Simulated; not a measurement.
# Ta2B2: results and run times by method

Ta2B2 has 4 atoms, and is taken here with a charge of −1 and with spin multiplicity 2. A run at the PBE0-D4/def2-TZVPD level (160 basis functions) took 13 s, on 4 threads of an Arm Neoverse V2, building on an earlier run.

Neighbour distances: Ta–Ta 2.52 Å, Ta–B 2.04 Å. Single points, computed with an electronic-structure code. Settings: def2-TZVPD (160 functions); unrestricted; no search from other starts; core potential; started from an earlier run. Hardware for each run: 4 threads of an Arm Neoverse V2.
- PBE-D4: 3.9 s; energy −163.57310 hartree
- r²SCAN-D4: 49 s; energy −163.57564 hartree
- PBE0-D4: 13 s; energy −163.45141 hartree

No ratio to PBE-D4 is drawn for r²SCAN-D4 or PBE0-D4, because of a start from an earlier run. The highest filled level lies above zero in at least one run, where the extra charge is then held only by the finite basis.

The PBE0-D4 run was launched with `dft run in.yaml --threads 4 --pin off --events-out ev --progress --plain --max-ram 3916MiB`.

Each time is the wall time of a single run on a host shared with other jobs, which makes it rough. The times of the program are those of a development build of December 2026. The results hold for the settings shown, and need not be converged.
